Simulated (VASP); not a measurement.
How long does HSE06 take for Si4C4As6?

The system is an interface cell of composition Si4C4As6. A run at the HSE06 level (14 atoms, 3×3×1 k mesh) finished in 9.3 min in VASP, on one NVIDIA H100 GPU and 4 MPI ranks on an AMD EPYC 7R13 (Zen 3).

Cell: 14 atoms, edges of 6.160, 6.160 and 19.600 Å, angles of 90°, 90° and 120°. Single points with forces and stress, run with VASP 6.6.1. Settings: no spin polarisation.

Method        Basis                    k mesh  Gap (eV)  Largest force (eV/Å)  Wall time  Hardware                                              Notes
PBE           PAW (As, C, Si), 520 eV  6×6×1   1.44      0.529                 18 min     1 MPI rank, AMD EPYC (Zen 5)
r²SCAN+rVV10  PAW (As, C, Si), 580 eV  6×6×1   1.59      0.101                 67 min     1 MPI rank, Intel Xeon
HSE06         PAW (As, C, Si), 520 eV  3×3×1   2.05      0.122                 9.3 min    1 × NVIDIA H100 + 4 MPI ranks, AMD EPYC 7R13 (Zen 3)  PRECFOCK = Fast

No ratio to PBE is drawn for r²SCAN+rVV10 or HSE06, since the runs differ in hardware and settings. The times of r²SCAN+rVV10 and HSE06 include a first step with PBE, which took 16 min and 2.3 min. A busy host probably lengthened the run of HSE06.

Each step of the HSE06 run was launched with:
    mpirun -np 4 vasp_std > vasp.out

Times are wall-clock times, each measured once on a shared host, where other jobs can slow it. Other jobs may have used the GPU too. Gaps lie between the cell's highest filled and lowest empty level on the k mesh. Results belong to these settings; their convergence is not shown here.
